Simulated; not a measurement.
What LDA and CCSD(T) cost for CH6AlBFN

CH6AlBFN has 11 atoms, and is taken here as neutral and with spin multiplicity 1. A run at the CCSD(T)/def2-TZVPP level (250 basis functions) took 89 s, on 4 threads of an Arm Neoverse V2. Every run below took under five minutes.

Neighbour distances include: Al–F 2.01 Å, Al–N 1.86 Å, Al–B 2.43 Å, B–F 1.45 Å. Single points, run with an electronic-structure code. Hardware for each run: 4 threads of an Arm Neoverse V2.

Method        Basis                       Energy (hartree)  Correlation energy (hartree)  HOMO–LUMO gap (eV)  Dipole (D)  Wall time  Notes
LDA           def2-TZVPP (250 functions)  −461.01318        –                             5.33                –           0.95 s
BLYP-D4       def2-TZVPP (250 functions)  −463.78262        –                             5.53                –           1.6 s
B97M-V        def2-TZVPP (250 functions)  −463.74897        –                             6.04                –           7.0 s
r²SCAN-D4     def2-TZVPP (250 functions)  −463.69197        –                             6.26                2.70        3.6 s      also forces
CAM-B3LYP-D4  def2-TZVPP (250 functions)  −463.75945        –                             9.84                –           2.4 s
HSE06-D4      def2-TZVPP (250 functions)  −463.45514        –                             6.80                –           2.2 s
PBE0-D4       def2-TZVPP (250 functions)  −463.47318        –                             7.57                –           2.0 s
B2PLYP        def2-TZVPP (250 functions)  −463.55512        –                             –                   –           3.7 s      9 frozen orbitals
MP2           def2-QZVPP (478 functions)  −462.99552        −0.87853                      –                   –           14 s       9 frozen orbitals
RPA@PBE       def2-TZVPP (250 functions)  −463.38384        −1.34132                      –                   –           4.1 s      9 frozen orbitals
CCSD(T)       def2-TZVPP (250 functions)  −462.98247        −0.88350                      –                   –           89 s       9 frozen orbitals

On like hardware and at like settings, B2PLYP/def2-TZVPP took about 2.4 times as long as BLYP-D4/def2-TZVPP, RPA@PBE/def2-TZVPP about 2.6 times and CCSD(T)/def2-TZVPP about 57 times. No ratio to BLYP-D4/def2-TZVPP is drawn for r²SCAN-D4/def2-TZVPP or MP2/def2-QZVPP, since the runs differ in settings.

Times are wall-clock times, each measured once on a shared host, where other jobs can slow it. The program was a development build of December 2026, and later builds may differ in speed. Unless noted, its times include a search for a lower state from other starts. Results belong to these settings; their convergence is not shown here.
